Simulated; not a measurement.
What PBE and CAM-B3LYP cost for BaIr2P2

The system is a crystal of composition BaIr2P2. A run at the CAM-B3LYP level (5 atoms, 6×6×6 k mesh) finished in 2.3 min, on 4 threads of an Arm Neoverse V2.

Cell: 5 atoms, space group I4/mmm, edges of 6.846 Å, angles of 146.4°, 146.4° and 48.3°, 19.58 Å³ per atom. Single points with forces, stress and populations, computed with an electronic-structure code. Settings: plane waves to 420 eV with PAW; a 6×6×6 k mesh; no spin polarisation. Hardware for each run: 4 threads of an Arm Neoverse V2.

Method     Gap (eV)  Pressure (GPa)  Largest force (eV/Å)  Wall time  Notes
PBE        none      3.1             0.018                 2.4 s      also fields on a grid
HF         none      4.0             1.520                 2.5 min    also DOS
CAM-B3LYP  none      1.2             0.689                 2.3 min    also DOS and fields on a grid

No ratio to PBE is drawn for CAM-B3LYP, since the runs differ in settings.

Starting cell: 5 atoms, space group I4/mmm, edges of 6.964 Å, angles of 146.8°, 146.8° and 47.7°, 20.21 Å³ per atom. Relaxations of cell and atoms, computed with an electronic-structure code. Settings: a 14×14×14 k mesh; no spin polarisation.

Method  Basis        Relaxed volume (Å³/atom)  Gap (eV)  Wall time  Hardware
PBE     PAW, 420 eV  20.19                     none      3.2 min    1 thread, Intel Xeon at 2.7 GHz
r²SCAN  PAW, 500 eV  19.99                     none      17 min     1 thread, Arm Neoverse N1

No ratio is drawn from the two times, since the runs differ in hardware and settings.

The CAM-B3LYP run was launched with:
    dft run input.yaml --threads 4 --pin off --max-ram 8192MiB --backend cpu --events-out ev --progress --plain --runs-dir out

Times are wall-clock times, each measured once on a shared host, where other jobs can slow it. The program was a development build of December 2026, and later builds may differ in speed. The results hold for the settings shown, and need not be converged.
